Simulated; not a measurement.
# Timings for C2H2LiP: r²SCAN, PBE0 and more

C2H2LiP has 6 atoms, and is taken here as neutral and with spin multiplicity 1. A run at the PBE0/def2-TZVPD level (152 basis functions) finished in 1.1 s, on 2 threads of an Arm Neoverse V2. Every run below took under ten seconds.

Neighbour distances include: C–P 1.62 Å, Li–P 2.29 Å, C–C 1.32 Å, Li–C 2.30 Å. Single points, computed with an electronic-structure code. Hardware for each run: 2 threads of an Arm Neoverse V1.
- r²SCAN-D4 (def2-SVP, 65 functions; no search from other starts): 1.1 s; energy −425.99864 hartree
- HF (STO-3G, 26 functions): 0.12 s; energy −420.14496 hartree

No cost ratio is given, since the runs differ in settings.

Another geometry was used too. Neighbour distances include: C–P 1.60 Å, Li–P 2.65 Å, C–C 1.35 Å, Li–C 2.21 Å. Single point, run with an electronic-structure code. Settings: def2-TZVPD (152 functions); no search from other starts. PBE0 took 1.1 s on 2 threads of an Arm Neoverse V2. Result: energy −426.03992 hartree.

The PBE0/def2-TZVPD run was launched with `dft run input.yaml --threads 2 --pin off --max-ram 4350MiB --events-out events.jsonl --progress --plain --runs-dir runs`.

Each time is the wall time of a single run on a host shared with other jobs, which makes it rough. The program was a development build of December 2026, and later builds may differ in speed. Unless noted, its times include a search for a lower state from other starts. Results belong to these settings; their convergence is not shown here.
